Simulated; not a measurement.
# What HF and r²SCAN cost for CH4SeZn

CH4SeZn has 7 atoms, and is taken here as neutral and with spin multiplicity 1. A run at the r²SCAN-D4/def2-SVP level (97 basis functions) needed 2.0 s, on 2 threads of an Arm Neoverse V1.

Neighbour distances: C–Se 2.00 Å, Se–H 1.44 Å, C–H 1.09 Å. No bond of normal length joins CH4Se and Zn, which come within 2.83 Å. Single points, run with an electronic-structure code. Hardware for each run: 2 threads of an Arm Neoverse V1.

| Method | Basis | Energy (hartree) | Wall time | Notes |
| --- | --- | --- | --- | --- |
| r²SCAN-D4 | def2-SVP (97 functions) | −4220.80589 | 2.0 s | no search from other starts |
| HF | STO-3G (45 functions) | −4170.44828 | 6.9 s |  |

No ratio is drawn from the two times, since the runs differ in settings.

The r²SCAN-D4/def2-SVP run was launched with `dft run input.yaml --threads 2 --pin off --max-ram 4350MiB --events-out events.jsonl --progress --plain --runs-dir runs`.

Times are wall-clock times, each measured once on a shared host, where other jobs can slow it. The times of the program are those of a development build of December 2026. Unless noted, its times include a search for a lower state from other starts. Results belong to these settings; their convergence is not shown here.
